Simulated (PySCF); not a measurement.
# GeH2ClF at 2 levels of theory: results, times and hardware

The system is GeH2ClF in a periodic box. A run at the G₀W₀@PBE0 level (5 atoms, 1×1×1 k mesh) took 27 s in PySCF, on 2 threads of an Intel Xeon at 2.7 GHz, building on an earlier run.

Cell: 5 atoms, edges of 12.000 Å, angles of 90°. Single points, run with PySCF 2.14.0. Settings: Gaussian basis 6-31g* (all-electron); a 1×1×1 k mesh; no spin polarisation; integrals read from an earlier run. Each one ran with 2 threads of an Intel Xeon at 2.7 GHz.

| Method | Gap (eV) | Correlation energy (eV/atom) | Wall time | Notes |
| --- | --- | --- | --- | --- |
| RPA@PBE | – | −4.351 | 43 s | 15 frozen bands; time includes a second solve with a finite-size correction |
| G₀W₀@PBE0 | 13.50 | – | 27 s | 15 frozen bands |

No ratio is drawn from the two times, because of a start from an earlier run. The 13.50 eV of G₀W₀@PBE0 is a quasiparticle gap; its starting point has 9.02 eV.

The G₀W₀@PBE0 run was launched with `OMP_NUM_THREADS=2 python -u run.py > log`.

Each time is the wall time of a single run on a shared host, where other jobs can slow it. Gaps lie between the cell's highest filled and lowest empty level on the k mesh. Results belong to these settings; their convergence is not shown here.
